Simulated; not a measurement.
# The cost of calculations on C3H2Se

C3H2Se has 6 atoms, and is taken here as neutral and with spin multiplicity 1. A run at the CCSD(T)/def2-TZVPP level (169 basis functions) took 23 s, on 2 threads of an Arm Neoverse V2. Every run below took under a minute.

Neighbour distances: C–Se 1.83 Å, C–C 1.33 to 1.42 Å, Se–H 1.47 Å, C–H 1.08 Å. Single points, computed with an electronic-structure code. Settings: def2-TZVPP (169 functions). Each run used 2 threads of an Arm Neoverse V2.
- PBE-D4: 2.1 s; energy −2516.45873 hartree
- r²SCAN-D4: 5.0 s; energy −2516.88250 hartree
- B3LYP-D4: 3.2 s; energy −2517.00697 hartree
- PBE0-D4: 3.2 s; energy −2516.54102 hartree, HOMO–LUMO gap 6.00 eV
- ωB97M-V: 9.5 s; energy −2516.78781 hartree
- CCSD(T) (12 frozen orbitals): 23 s; energy −2515.26923 hartree, correlation energy −0.75522 hartree

With matching settings and hardware, r²SCAN-D4 took about 2.4 times as long as PBE-D4, ωB97M-V about 4.5 times and CCSD(T) about 11 times.

The CCSD(T) run was launched with `dft run in.yaml --threads 2 --pin off --events-out ev --progress --plain --max-ram 4352MiB`.

Each time is the wall time of a single run on a host shared with other jobs, which makes it rough. The times of the program are those of a development build of December 2026. Unless noted, its times include a search for a lower state from other starts. Results belong to these settings; their convergence is not shown here.
